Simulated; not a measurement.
C2H5Al2N at 11 levels of theory: results, times and hardware

C2H5Al2N (SMILES N[C]1=[C]([AlH2])[AlH]1) has 10 atoms, and is taken here as neutral and with spin multiplicity 1. A run at the CCSD(T)/def2-TZVPP level (247 basis functions) took 9.3 min, on 2 threads of an Arm Neoverse V1.

Neighbour distances include: Al–C 1.86 to 1.91 Å, C–N 1.34 Å, C–C 1.40 Å, Al–H 1.57 to 1.60 Å. Single points, run with an electronic-structure code. Hardware for each run: 2 threads of an Arm Neoverse V1.

Method     Basis                       Energy (hartree)  Correlation energy (hartree)  HOMO–LUMO gap (eV)  Dipole (D)  Wall time  Notes
LDA        def2-TZVPP (247 functions)  −615.53711        –                             2.61                –           2.3 s
revPBE-D4  def2-TZVPP (247 functions)  −618.70141        –                             2.76                –           3.5 s
B97M-V     def2-TZVPP (247 functions)  −618.71099        –                             3.09                –           14 s
r²SCAN-D4  def2-TZVPP (247 functions)  −618.69141        –                             3.13                2.75        8.5 s      also forces
HSE06-D4   def2-TZVPP (247 functions)  −618.41793        –                             3.79                –           6.0 s
LC-ωPBE    def2-TZVPP (247 functions)  −618.55410        –                             9.09                –           4.8 s
PBE0-D4    def2-TZVPP (247 functions)  −618.43766        –                             4.55                –           5.5 s
PBE-QIDH   def2-TZVPP (247 functions)  −618.22919        –                             –                   –           11 s       13 frozen orbitals
MP2        def2-QZVPP (461 functions)  −617.66057        −0.71876                      –                   –           34 s       13 frozen orbitals
RPA@PBE    def2-TZVPP (247 functions)  −618.00071        −1.13828                      –                   –           11 s       13 frozen orbitals
CCSD(T)    def2-TZVPP (247 functions)  −617.66244        −0.74052                      –                   –           9.3 min    13 frozen orbitals

On like hardware and at like settings, PBE-QIDH/def2-TZVPP took about 4.5 times as long as LDA/def2-TZVPP, RPA@PBE/def2-TZVPP about 4.8 times and CCSD(T)/def2-TZVPP about 240 times. No ratio to LDA/def2-TZVPP is drawn for r²SCAN-D4/def2-TZVPP or MP2/def2-QZVPP, since the runs differ in settings.

The CCSD(T)/def2-TZVPP run was launched with:
    dft run in.yaml --threads 2 --pin off --events-out ev --progress --plain --max-ram 4352MiB

Each time is the wall time of a single run on a shared host, where other jobs can slow it. The times of the program are those of a development build of December 2026. Unless noted, its times include a search for a lower state from other starts. The results hold for the settings shown, and need not be converged.
